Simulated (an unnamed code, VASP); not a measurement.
How long does HSE06 take for CdO2?

The system is a crystal of composition CdO2. A run at the HSE06 level (12 atoms, 4×4×4 k mesh) needed 2.0 min in the unnamed code, on one NVIDIA H100 GPU and 2 threads of an AMD EPYC 7R13 (Zen 3).

Cell: 12 atoms, space group Pa-3, edges of 5.313 Å, angles of 90°, 12.50 Å³ per atom. Single points with forces, stress and bands on a path, computed with the unnamed code. Settings: no spin polarisation. Each run used one NVIDIA H100 GPU and 2 threads of an AMD EPYC 7R13 (Zen 3).

Method  Basis        k mesh  Gap (eV)  Pressure (GPa)  Largest force (eV/Å)  Wall time  Notes
PBE     PAW, 420 eV  6×6×6   1.41      5.1             0.083                 26 s
r²SCAN  PAW, 500 eV  6×6×6   1.91      0.0             0.002                 10 s       also fields on a grid
HSE06   PAW, 420 eV  4×4×4   3.18      −0.6            0.691                 2.0 min    also fields on a grid
PBE0    PAW, 420 eV  4×4×4   3.94      −0.8            0.685                 1.8 min

No ratio to PBE is drawn for r²SCAN, HSE06 or PBE0, since the runs differ in settings.

Starting cell: 12 atoms, space group Pa-3, edges of 5.405 Å, angles of 90°, 13.16 Å³ per atom. Relaxations of cell and atoms, computed with VASP 6.6.1. Settings: plane waves to 600 eV with PAW (Cd, O); a 4×4×4 k mesh; no spin polarisation. Each run used 1 MPI rank on a virtual AMD Turin.

Method  Relaxed volume (Å³/atom)  Gap (eV)
PBEsol  12.49                     1.29
r²SCAN  12.60                     1.90

The cell relaxes to 12.60 Å³ per atom with r²SCAN, against 12.49 with PBEsol.

Each step of the r²SCAN (VASP) run was launched with:
    mpirun -np 1 vasp_std > vasp.out

Each time is the wall time of a single run on a shared host, where other jobs can slow it. Other jobs may have used the GPU too. The unnamed code was a development build of December 2026, and later builds may differ in speed. Gaps are read on the k mesh, which can miss the band edges. Results belong to these settings; their convergence is not shown here.
